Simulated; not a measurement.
# MoRe3: results and run times by method

The system is a crystal of composition MoRe3. A relaxation of cell and atoms at the r²SCAN level (8 atoms, 4×4×4 k mesh) needed 67 s, on 1 thread of an Arm Neoverse V2. Every run below took under five minutes.

Starting cell: 8 atoms, space group Pm-3n, edges of 4.999 Å, angles of 90°, 15.61 Å³ per atom. Relaxations of cell and atoms, computed with an electronic-structure code. Settings: no spin polarisation. Hardware for each run: 1 thread of an Arm Neoverse V2.
- PBE (plane waves to 420 eV with PAW; 8×8×8 mesh): 81 s; relaxed volume 15.40 Å³/atom, no gap
- r²SCAN (plane waves to 500 eV with PAW; 4×4×4 mesh): 67 s; relaxed volume 15.19 Å³/atom, no gap

No cost ratio is given, since the runs differ in settings.

The r²SCAN run was launched with `dft run input.yaml --threads 1 --pin off --max-ram 3072MiB --backend cpu --events-out ev --progress --plain --runs-dir out`.

Times are wall-clock times, each measured once on a shared host, where other jobs can slow it. The times of the program are those of a development build of December 2026. The results hold for the settings shown, and need not be converged.
